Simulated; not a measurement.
# C2H6B2O: results and run times by method

C2H6B2O (SMILES BC(=C)BO) has 11 atoms, and is taken here as neutral and with spin multiplicity 1. A run at the CCSD(T)/def2-TZVPP level (239 basis functions) finished in 3.9 min, on 2 threads of an Intel Xeon Platinum 8581C (Emerald Rapids). Every run below took under five minutes.

Neighbour distances include: B–O 1.35 Å, C–C 1.35 Å, B–C 1.54 to 1.56 Å, O–H 0.96 Å. Single points, run with an electronic-structure code. Each run used 2 threads of an Intel Xeon Platinum 8581C (Emerald Rapids).

| Method | Basis | Energy (hartree) | Correlation energy (hartree) | HOMO–LUMO gap (eV) | Dipole (D) | Wall time | Notes |
| --- | --- | --- | --- | --- | --- | --- | --- |
| LDA | def2-TZVPP (239 functions) | −202.96189 | – | 3.34 | – | 1.2 s |  |
| revPBE-D4 | def2-TZVPP (239 functions) | −204.78784 | – | 3.60 | – | 1.8 s |  |
| B97M-V | def2-TZVPP (239 functions) | −204.83393 | – | 4.18 | – | 7.0 s |  |
| r²SCAN-D4 | def2-TZVPP (239 functions) | −204.70765 | – | 4.05 | 1.60 | 3.5 s | also forces |
| HSE06-D4 | def2-TZVPP (239 functions) | −204.56902 | – | 5.13 | – | 2.7 s |  |
| PBE0-D4 | def2-TZVPP (239 functions) | −204.58146 | – | 5.92 | – | 2.3 s |  |
| r²SCANh-D4 | def2-TZVPP (239 functions) | −204.69949 | – | 4.92 | – | 3.7 s |  |
| PBE-QIDH | def2-TZVPP (239 functions) | −204.54524 | – | – | – | 6.5 s | 5 frozen orbitals |
| MP2 | def2-QZVPP (465 functions) | −204.37779 | −0.80707 | – | – | 28 s | 5 frozen orbitals |
| RPA@PBE | def2-TZVPP (239 functions) | −204.77742 | −1.26568 | – | – | 5.5 s | 5 frozen orbitals |
| CCSD(T) | def2-TZVPP (239 functions) | −204.38932 | −0.82819 | – | – | 3.9 min | 5 frozen orbitals |

With matching settings and hardware, PBE-QIDH/def2-TZVPP took about 5.4 times as long as LDA/def2-TZVPP, RPA@PBE/def2-TZVPP about 4.6 times and CCSD(T)/def2-TZVPP about 190 times. No ratio to LDA/def2-TZVPP is drawn for r²SCAN-D4/def2-TZVPP or MP2/def2-QZVPP, since the runs differ in settings.

The CCSD(T)/def2-TZVPP run was launched with `dft run in.yaml --threads 2 --pin off --events-out ev --progress --plain --max-ram 4352MiB`.

Each time is the wall time of a single run on a host shared with other jobs, which makes it rough. The times of the program are those of a development build of December 2026. Unless noted, its times include a search for a lower state from other starts. The results hold for the settings shown, and need not be converged.
